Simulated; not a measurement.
# How long does CCSD(T) take for Si2NH9O3F2?

Si2NH9O3F2 has 17 atoms, and is taken here as neutral and with spin multiplicity 1. A run at the CCSD(T)/def2-TZVPP level (396 basis functions) finished in 31 s, on one NVIDIA H100 GPU and 2 threads of an AMD EPYC 7R13 (Zen 3). Every run below took under a minute.

Neighbour distances include: Si–F 1.60 to 1.63 Å, Si–O 1.65 to 2.10 Å, Si–N 1.72 Å, Si–H 1.48 Å. No bond of normal length joins Si2NH7O2F2 and H2O, which come within 1.66 Å. Single points, computed with an electronic-structure code. Hardware for each run: one NVIDIA H100 GPU and 2 threads of an AMD EPYC 7R13 (Zen 3).

| Method | Basis | Energy (hartree) | Correlation energy (hartree) | HOMO–LUMO gap (eV) | Wall time | Notes |
| --- | --- | --- | --- | --- | --- | --- |
| LDA | def2-TZVPP (396 functions) | −1059.35845 | – | – | 13 s |  |
| PBE-D4 | def2-TZVPP (396 functions) | −1064.24366 | – | – | 13 s |  |
| B97M-V | def2-TZVPP (396 functions) | −1064.74243 | – | – | 15 s |  |
| r²SCAN-D4 | def2-TZVPP (396 functions) | −1064.77583 | – | – | 11 s |  |
| B3LYP-D4 | def2-TZVPP (396 functions) | −1065.11239 | – | – | 16 s |  |
| PBE0-D4 | def2-TZVPP (396 functions) | −1064.30780 | – | 8.27 | 12 s |  |
| ωB97M-V | def2-TZVPP (396 functions) | −1064.86234 | – | – | 16 s |  |
| PBE-QIDH | def2-TZVPP (396 functions) | −1064.08258 | – | – | 10 s | 16 frozen orbitals |
| MP2 | def2-QZVPP (752 functions) | −1063.47016 | −1.87407 | – | 20 s | 16 frozen orbitals |
| RPA@PBE | def2-TZVPP (396 functions) | −1064.13900 | −2.69266 | – | 17 s | 16 frozen orbitals |
| CCSD(T) | def2-TZVPP (396 functions) | −1063.37815 | −1.82389 | – | 31 s | 16 frozen orbitals |

No ratio to PBE-D4/def2-TZVPP is drawn for the higher levels, because of different settings or a GPU on a shared host. A busy host probably lengthened these runs.

The CCSD(T)/def2-TZVPP run was launched with `dft run in.yaml --threads 2 --pin off --events-out ev --progress --plain --max-ram 32768MiB --backend cuda --devices 0, --max-vram 18GiB`.

Each time is the wall time of a single run on a host shared with other jobs, which makes it rough. Other jobs may have used the GPU too. The program was a development build of December 2026, and later builds may differ in speed. Unless noted, its times include a search for a lower state from other starts. The results hold for the settings shown, and need not be converged.
